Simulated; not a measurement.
Timings for V3MoSe8: PBE and r²SCAN

The system is a crystal of composition V3MoSe8. A run at the r²SCAN level (12 atoms, 12×12×2 k mesh) needed 7.0 min, on 4 threads of an Intel Xeon Platinum 8488C (Sapphire Rapids). Every run below took under ten minutes.

Cell: 12 atoms, space group P-6m2, edges of 3.335, 3.335 and 29.611 Å, angles of 90°, 90° and 120°, 23.77 Å³ per atom. Single points with forces, stress and populations, run with an electronic-structure code. Settings: spin-polarised. Each one ran with 4 threads of an Intel Xeon Platinum 8488C (Sapphire Rapids).

Method  Basis        k mesh   Gap (eV)  Pressure (GPa)  Largest force (eV/Å)  Net moment (μB)  Wall time  Notes
PBE     PAW, 420 eV  6×6×1    0.17      −0.1            0.029                 0.92             23 s
r²SCAN  PAW, 500 eV  12×12×2  0.34      −0.8            0.236                 1.00             7.0 min    also bands on a path, DOS and fields on a grid

No ratio is drawn from the two times, since the runs differ in settings.

The r²SCAN run was launched with:
    dft run input.yaml --threads 4 --pin off --max-ram 8192MiB --backend cpu --events-out ev --progress --plain --runs-dir out

Times are wall-clock times, each measured once on a shared host, where other jobs can slow it. The program was a development build of December 2026, and later builds may differ in speed. With spin, its times can include a search for a lower state. Gaps are read on the k mesh, which can miss the band edges. Some runs may not have reached the lowest state. The results hold for the settings shown, and need not be converged.
